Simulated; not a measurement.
The cost of calculations on C5H5ClFZr

C5H5ClFZr has 13 atoms, and is taken here as neutral and with spin multiplicity 4, which need not be its ground state. A run at the CCSD(T)/def2-TZVPP level (354 basis functions) needed 2.3 min, on one NVIDIA H100 GPU and 2 threads of an AMD EPYC 7R13 (Zen 3). Every run below took under five minutes.

Neighbour distances include: Zr–Cl 2.46 Å, Zr–F 1.93 Å, Zr–C 2.40 to 2.60 Å, C–C 1.41 to 1.49 Å. Single points, computed with an electronic-structure code. Settings: unrestricted; core potential. Hardware for each run: one NVIDIA H100 GPU and 2 threads of an AMD EPYC 7R13 (Zen 3).

Method   Basis                       Energy (hartree)  Correlation energy (hartree)  Wall time  Notes
PBE      def2-TZVP (293 functions)   −800.29740        –                             9.0 s
r²SCAN   def2-TZVP (293 functions)   −800.66358        –                             11 s
B3LYP    def2-TZVP (293 functions)   −800.83907        –                             7.5 s
PBE0     def2-TZVP (293 functions)   −800.32333        –                             9.5 s
ωB97M-V  def2-TZVP (293 functions)   −800.59680        –                             23 s
B2PLYP   def2-TZVP (293 functions)   −800.28328        –                             29 s       15 frozen orbitals
MP2      def2-QZVPP (643 functions)  −799.35465        −1.42372                      27 s       15 frozen orbitals
CCSD(T)  def2-TZVPP (354 functions)  −799.33920        −1.43584                      2.3 min    15 frozen orbitals

No ratio to PBE/def2-TZVP is drawn for the higher levels, because of different settings or searches for a lower state.

The CCSD(T)/def2-TZVPP run was launched with:
    dft run in.yaml --threads 2 --pin off --events-out ev --progress --plain --max-ram 34560MiB --backend cuda --devices 0, --max-vram 37GiB

Times are wall-clock times, each measured once on a host shared with other jobs, which makes it rough. Other jobs may have used the GPU too. The times of the program are those of a development build of December 2026. Unless noted, its times include a search for a lower state from other starts. The results hold for the settings shown, and need not be converged.
